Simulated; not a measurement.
# The cost of calculations on Cd3Zn13Ge16P32

The system is a periodic cell of composition Cd3Zn13Ge16P32. A run at the HSE06 level (64 atoms, 1×1×1 k mesh) finished in 21 s, on one NVIDIA GB200 GPU and 8 threads of an Arm Neoverse V2. Every run below took under a minute.

Cell: 64 atoms, space group P1, edges of 10.950, 10.950 and 10.749 Å, angles of 90°, 20.14 Å³ per atom. Single point with forces, populations and analysis of states, run with an electronic-structure code. Settings: plane waves to 420 eV with PAW; a 1×1×1 k mesh; no spin polarisation. HSE06 took 21 s on one NVIDIA GB200 GPU and 8 threads of an Arm Neoverse V2. Result: gap 1.94 eV, largest force 0.561 eV/Å.

The forces show that the atoms are well away from equilibrium.

Starting cell: 64 atoms, space group P1, edges of 10.958, 10.958 and 10.733 Å, angles of 90°, 20.14 Å³ per atom. Relaxation of the atoms and part of the cell, computed with an electronic-structure code. Further output: populations. Settings: plane waves to 420 eV with PAW; a 1×1×1 shifted k mesh; no spin polarisation; symmetry off. PBEsol took 8.9 s on one NVIDIA GB200 GPU and 8 threads of an Arm Neoverse V2. Result: relaxed volume 20.14 Å³/atom, gap 1.49 eV.

The HSE06 run was launched with `dft run in.yaml --threads 8 --pin off --max-ram 118750MiB --runs-dir r --events-out ev --progress --plain --backend cuda --devices 0, --max-vram 170GiB`.

Times are wall-clock times, each measured once on a host shared with other jobs, which makes it rough. Other jobs may have used the GPU too. The times of the program are those of a development build of December 2026. Gaps are read on the k mesh, which can miss the band edges. Results belong to these settings; their convergence is not shown here.
